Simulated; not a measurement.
# Ga64O95 at 5 levels of theory: results, times and hardware

The system is a supercell of composition Ga64O95 with a charge of +2 per cell. A run at the HSE06 level (159 atoms, 1×1×1 shifted k mesh) needed 1.9 min, on one NVIDIA GB200 GPU and 8 threads of an Arm Neoverse V2.

Cell: 159 atoms, edges of 12.277, 12.189 and 11.621 Å, angles of 90°, 103.7° and 90°, 10.63 Å³ per atom. Single points with forces, populations and analysis of states, computed with an electronic-structure code. Settings: a 1×1×1 shifted k mesh; no spin polarisation; symmetry off.

| Method | Basis | Gap (eV) | Largest force (eV/Å) | Wall time | Hardware |
| --- | --- | --- | --- | --- | --- |
| LDA | PAW, 420 eV | 2.90 | 0.212 | 20 s | 1 × NVIDIA H100 + 4 threads, AMD EPYC 7R13 (Zen 3) |
| PBE | PAW, 420 eV | 3.00 | 0.184 | 19 s | 1 × NVIDIA H100 + 4 threads, AMD EPYC 7R13 (Zen 3) |
| r²SCAN | PAW, 500 eV | 3.60 | 0.148 | 24 s | 1 × NVIDIA H100 + 4 threads, AMD EPYC 7R13 (Zen 3) |
| HSE06 | PAW, 420 eV | 4.75 | 0.217 | 1.9 min | 1 × NVIDIA GB200 + 8 threads, Arm Neoverse V2 |
| PBE0 | PAW, 420 eV | 5.49 | 0.217 | 4.5 min | 1 × NVIDIA H100 + 4 threads, AMD EPYC 7R13 (Zen 3) |

No ratio to PBE is drawn for r²SCAN, HSE06 or PBE0, because of different hardware or settings or a GPU on a shared host. The gap is 1.75 eV wider with HSE06 than with PBE.

The HSE06 run was launched with `dft run in.yaml --threads 8 --pin off --max-ram 118750MiB --runs-dir r --events-out ev --progress --plain --backend cuda --devices 0, --max-vram 170GiB`.

Times are wall-clock times, each measured once on a shared host, where other jobs can slow it. Other jobs may have used the GPU too. The times of the program are those of a development build of December 2026. Gaps lie between the cell's highest filled and lowest empty level on the k mesh. The results hold for the settings shown, and need not be converged.
